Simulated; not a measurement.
Timings for CH4ClGaO: LDA, CCSD(T) and more

CH4ClGaO (SMILES [CH3][Ga]([OH])[Cl]) has 8 atoms, and is taken here as neutral and with spin multiplicity 1. A run at the CCSD(T)/def2-TZVPP level (208 basis functions) took 25 s, on 4 threads of an AMD EPYC 9R45 (Zen 5). Every run below took under a minute.

Neighbour distances include: Ga–Cl 2.16 Å, Ga–O 1.78 Å, Ga–C 1.94 Å, O–H 0.96 Å. Single points, computed with an electronic-structure code. Each run used 4 threads of an AMD EPYC 9R45 (Zen 5).

Method     Basis                       Energy (hartree)  Correlation energy (hartree)  HOMO–LUMO gap (eV)  Dipole (D)  Wall time  Notes
LDA        def2-TZVPP (208 functions)  −2495.51859       –                             5.74                –           0.45 s
BLYP-D4    def2-TZVPP (208 functions)  −2500.99918       –                             5.75                –           0.65 s
B97M-V     def2-TZVPP (208 functions)  −2500.44564       –                             6.38                –           2.2 s
r²SCAN-D4  def2-TZVPP (208 functions)  −2500.85823       –                             6.48                1.42        1.4 s      also forces
BHLYP-D4   def2-TZVPP (208 functions)  −2500.87657       –                             10.08               –           1.1 s
HSE06-D4   def2-TZVPP (208 functions)  −2500.41346       –                             7.31                –           1.1 s
PBE0-D4    def2-TZVPP (208 functions)  −2500.42774       –                             8.08                –           1.0 s
B2PLYP     def2-TZVPP (208 functions)  −2500.37899       –                             –                   –           1.7 s      16 frozen orbitals
MP2        def2-QZVPP (393 functions)  −2499.16881       −1.13328                      –                   –           6.0 s      16 frozen orbitals
RPA@PBE    def2-TZVPP (208 functions)  −2499.23010       −1.31700                      –                   –           2.0 s      16 frozen orbitals
CCSD(T)    def2-TZVPP (208 functions)  −2498.86991       −0.89296                      –                   –           25 s       16 frozen orbitals

At the same numerical settings on the same kind of machine, B2PLYP/def2-TZVPP took about 0.77 times as long as B97M-V/def2-TZVPP, RPA@PBE/def2-TZVPP about as long and CCSD(T)/def2-TZVPP about 11 times. A ratio under one can come from fewer iterations or a quieter host. No ratio to B97M-V/def2-TZVPP is drawn for MP2/def2-QZVPP, since the runs differ in settings.

The CCSD(T)/def2-TZVPP run was launched with:
    dft run in.yaml --threads 4 --pin off --events-out ev --progress --plain --max-ram 10444MiB

Each time is the wall time of a single run on a host shared with other jobs, which makes it rough. The program was a development build of December 2026, and later builds may differ in speed. Unless noted, its times include a search for a lower state from other starts. Results belong to these settings; their convergence is not shown here.
